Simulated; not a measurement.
# How long does r²SCAN take for MgAl2S4?

The system is a crystal of composition MgAl2S4. A relaxation of cell and atoms at the r²SCAN+rVV10 level (7 atoms, 6×6×6 k mesh) finished in 55 s, on 4 threads of an Arm Neoverse V1. Every run below took under five minutes.

Starting cell: 7 atoms, space group I4/mmm, edges of 5.460 Å, angles of 107.3°, 107.3° and 113.9°, 17.82 Å³ per atom. Relaxation of cell and atoms, run with an electronic-structure code. Settings: plane waves to 500 eV with PAW; a 6×6×6 k mesh; no spin polarisation. r²SCAN+rVV10 took 55 s on 4 threads of an Arm Neoverse V1. Result: relaxed volume 18.26 Å³/atom, no gap.

Starting cell: 7 atoms, space group I4/mmm, edges of 6.976 Å, angles of 139.2°, 139.2° and 59.1°, 20.54 Å³ per atom. Relaxation of cell and atoms, run with an electronic-structure code. Further output: fields on a grid. Settings: plane waves to 420 eV with PAW; a 12×12×12 k mesh; no spin polarisation. PBE took 2.5 min on 1 thread of an Arm Neoverse V2. Result: relaxed volume 20.61 Å³/atom, no gap.

The r²SCAN+rVV10 run was launched with `dft run input.yaml --threads 4 --pin off --max-ram 4608MiB --backend cpu --events-out ev --progress --plain --runs-dir out`.

Each time is the wall time of a single run on a host shared with other jobs, which makes it rough. The program was a development build of December 2026, and later builds may differ in speed. The results hold for the settings shown, and need not be converged.
